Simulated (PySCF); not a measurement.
# What LDA and PBE0 cost for C5H7NSe

C5H7NSe (SMILES CCc1ncc[se]1) has 14 atoms, and is taken here as neutral and with spin multiplicity 1. An NMR calculation at the PBE0/ANO-RCC-VDZP level (146 basis functions) needed 33 s in PySCF, on 1 thread of an Intel Xeon Platinum 8488C (Sapphire Rapids). Every run below took under a minute.

Neighbour distances: C–Se 1.86 to 1.92 Å, C–N 1.28 to 1.35 Å, C–C 1.36 to 1.53 Å, C–H 1.07 to 1.09 Å. NMR calculations, run with PySCF 2.14.0 (with in-house routines). Settings: density fitting. Hardware for each run: 1 thread of an Intel Xeon Platinum 8488C (Sapphire Rapids).
- LDA (pcSseg-1, 178 functions; also field gradients and a triplet excitation): 28 s; mean C shielding 75.8 ppm, mean H shielding 27.55 ppm, HOMO–LUMO gap 4.11 eV
- PBE0 (ANO-RCC-VDZP, 146 functions): 33 s; mean C shielding 87.5 ppm, mean H shielding 28.05 ppm, HOMO–LUMO gap 6.02 eV

No cost ratio is given, since the runs differ in settings.

Times are wall-clock times, each measured once on a host shared with other jobs, which makes it rough. Results belong to these settings; their convergence is not shown here.
